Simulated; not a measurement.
# What PBE and HSE06 cost for Hf8CO15

The system is a supercell of composition Hf8CO15. A run at the HSE06 level (24 atoms, 1×1×1 shifted k mesh) needed 32 s, on 8 threads of an Arm Neoverse V1, building on an earlier run.

Cell: 24 atoms, edges of 7.192, 7.352 and 7.330 Å, angles of 58.7°, 60.8° and 60.5°, 11.41 Å³ per atom. Single points with forces, computed with an electronic-structure code. Settings: a 1×1×1 shifted k mesh; no spin polarisation. Each one ran with 8 threads of an Arm Neoverse V1.
- PBE (plane waves to 550 eV with PAW (an earlier set)): 4.0 s; gap 1.05 eV, largest force 0.029 eV/Å
- r²SCAN (plane waves to 500 eV with PAW (an earlier set)): 5.6 s; gap 1.45 eV, largest force 0.156 eV/Å
- HSE06 (plane waves to 420 eV with PAW (an earlier set); started from an earlier run; also populations and analysis of states): 32 s; gap 2.49 eV, largest force 0.321 eV/Å

No ratio to PBE is drawn for r²SCAN or HSE06, since the runs differ in settings.

The HSE06 run was launched with `dft run input.yaml --threads 8 --pin off --max-ram 18841MiB --backend cpu --events-out ev --progress --plain --runs-dir out`.

Each time is the wall time of a single run on a host shared with other jobs, which makes it rough. The times of the program are those of a development build of December 2026. Gaps lie between the cell's highest filled and lowest empty level on the k mesh. The 1×1×1 mesh is coarse, and a denser one would cost more. The results hold for the settings shown, and need not be converged.
